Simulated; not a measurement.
# Timings for Rb2AuC2: PBE and r²SCAN

The system is a crystal of composition Rb2AuC2. A run at the r²SCAN level (5 atoms, 4×4×4 k mesh) needed 11 s, on 1 thread of an Arm Neoverse V1. Every run below took under a minute.

Starting cell: 5 atoms, space group P-3m1, edges of 5.487, 5.487 and 5.416 Å, angles of 90°, 90° and 60°, 28.25 Å³ per atom. Relaxation of cell and atoms, run with an electronic-structure code. Settings: plane waves to 420 eV with PAW; a 4×4×4 k mesh; no spin polarisation. PBE took 22 s on 1 thread of an Arm Neoverse V1. Result: relaxed volume 28.78 Å³/atom, no gap.

Another cell: 5 atoms, space group P-3m1, edges of 5.486, 5.486 and 5.416 Å, angles of 90°, 90° and 60°, 28.24 Å³ per atom. Single point with forces, stress and fields on a grid, run with an electronic-structure code. Settings: plane waves to 500 eV with PAW; a 4×4×4 k mesh; no spin polarisation. r²SCAN took 11 s on 1 thread of an Arm Neoverse V1. Result: no gap, pressure −2.8 GPa, largest force 0.411 eV/Å.

The r²SCAN run was launched with `dft run input.yaml --threads 1 --pin off --max-ram 2560MiB --backend cpu --events-out ev --progress --plain --runs-dir out`.

Each time is the wall time of a single run on a shared host, where other jobs can slow it. The times of the program are those of a development build of December 2026. Results belong to these settings; their convergence is not shown here.
